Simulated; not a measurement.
What ωB97 and BCCD(T) cost for C2H3ClO

C2H3ClO (SMILES C=C(O)Cl) has 7 atoms, and is taken here as neutral and with spin multiplicity 3, which need not be its ground state. A run at the BCCD(T)/aug-cc-pVDZ level (123 basis functions) needed 97 s, on 2 threads of an Intel Xeon Platinum 8559C (Emerald Rapids).

Neighbour distances include: C–Cl 1.72 Å, C–O 1.34 Å, C–C 1.33 Å, O–H 0.96 Å. Single points, run with an electronic-structure code. Settings: unrestricted. Each run used 2 threads of an Intel Xeon Platinum 8559C (Emerald Rapids).

Method   Basis                        Energy (hartree)  Correlation energy (hartree)  Dipole (D)  Wall time  Notes
ωB97     aug-pcseg-2 (257 functions)  −613.31039        –                             2.63        9.0 s      density fitting; also forces
BCCD(T)  aug-cc-pVDZ (123 functions)  −612.36709        −0.65608                      –           97 s       no frozen orbitals

No ratio is drawn from the two times, since the runs differ in settings.

The BCCD(T)/aug-cc-pVDZ run was launched with:
    dft run in.yaml --threads 2 --pin off --events-out ev --progress --plain --max-ram 4352MiB

Each time is the wall time of a single run on a host shared with other jobs, which makes it rough. The program was a development build of December 2026, and later builds may differ in speed. Unless noted, its times include a search for a lower state from other starts. Results belong to these settings; their convergence is not shown here.
